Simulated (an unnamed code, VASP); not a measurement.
# The cost of calculations on PbF2

The system is a slab of composition PbF2. A run at the HSE06 level (3 atoms, 6×6×1 k mesh) finished in 25 s in the unnamed code, on one NVIDIA H100 GPU and 2 threads of an AMD EPYC 7R13 (Zen 3).

Cell: 3 atoms, edges of 3.698, 3.698 and 28.793 Å, angles of 90°, 90° and 120°. Single points with forces, stress and bands on a path, computed with the unnamed code. Settings: no spin polarisation.

| Method | Basis | k mesh | Gap (eV) | Largest force (eV/Å) | Wall time | Hardware | Notes |
| --- | --- | --- | --- | --- | --- | --- | --- |
| PBE | PAW, 420 eV | 12×12×1 | 3.54 | 0.236 | 8.5 s | 2 threads, AMD EPYC 7R13 (Zen 3) | also fields on a grid |
| r²SCAN | PAW, 500 eV | 12×12×1 | 3.88 | 0.000 | 14 s | 2 threads, AMD EPYC 7R13 (Zen 3) |  |
| HF | PAW, 420 eV | 6×6×1 | 10.98 | 0.022 | 84 s | 1 × NVIDIA H100 + 2 threads, AMD EPYC 7R13 (Zen 3) |  |
| HSE06 | PAW, 420 eV | 6×6×1 | 4.63 | 0.019 | 25 s | 1 × NVIDIA H100 + 2 threads, AMD EPYC 7R13 (Zen 3) |  |
| PBE0 | PAW, 420 eV | 6×6×1 | 5.35 | 0.026 | 37 s | 1 × NVIDIA H100 + 2 threads, AMD EPYC 7R13 (Zen 3) | also fields on a grid |

No ratio to PBE is drawn for r²SCAN, HSE06 or PBE0, since the runs differ in hardware or settings.

Another structure of this composition, at the start: 3 atoms, edges of 3.747, 3.747 and 28.793 Å, angles of 90°, 90° and 120°. Relaxations of the atoms and part of the cell, run with the unnamed code. Further output: fields on a grid. Settings: a 12×12×1 k mesh; no spin polarisation. Hardware for each run: one NVIDIA H100 GPU and 2 threads of an AMD EPYC 7R13 (Zen 3).

| Method | Basis | Gap (eV) | Wall time |
| --- | --- | --- | --- |
| LDA | PAW, 420 eV | 3.35 | 19 s |
| r²SCAN | PAW, 500 eV | 3.88 | 13 s |

No ratio is drawn from the two times, since the runs differ in settings.

Cell: 3 atoms, edges of 3.698, 3.698 and 28.793 Å, angles of 90°, 90° and 120°. Single points with forces and stress, computed with VASP 6.6.1. Settings: no spin polarisation. Each one ran with 1 MPI rank on an AMD EPYC (Zen 5).

| Method | Basis | k mesh | Gap (eV) | Largest force (eV/Å) |
| --- | --- | --- | --- | --- |
| PBE | PAW (F, Pb_d), 520 eV | 12×12×1 | 3.54 | 0.242 |
| r²SCAN | PAW (F, Pb_d), 580 eV | 12×12×1 | 3.87 | 0.023 |
| r²SCAN0 | PAW (F, Pb_d), 580 eV | 6×6×1 | 5.60 | 0.135 |

The starting cell is the same as just above. Relaxation of the atoms and part of the cell, run with the unnamed code. Settings: plane waves to 420 eV with PAW; a 6×6×1 k mesh; no spin polarisation. HSE06 took 2.2 min on one NVIDIA H100 GPU and 2 threads of an AMD EPYC 7R13 (Zen 3). Result: gap 4.69 eV.

Each step of the r²SCAN0 run was launched with `mpirun -np 1 vasp_std > vasp.out`.

Each time is the wall time of a single run on a host shared with other jobs, which makes it rough. Other jobs may have used the GPU too. The unnamed code was a development build of December 2026, and later builds may differ in speed. Gaps lie between the cell's highest filled and lowest empty level on the k mesh. Results belong to these settings; their convergence is not shown here.
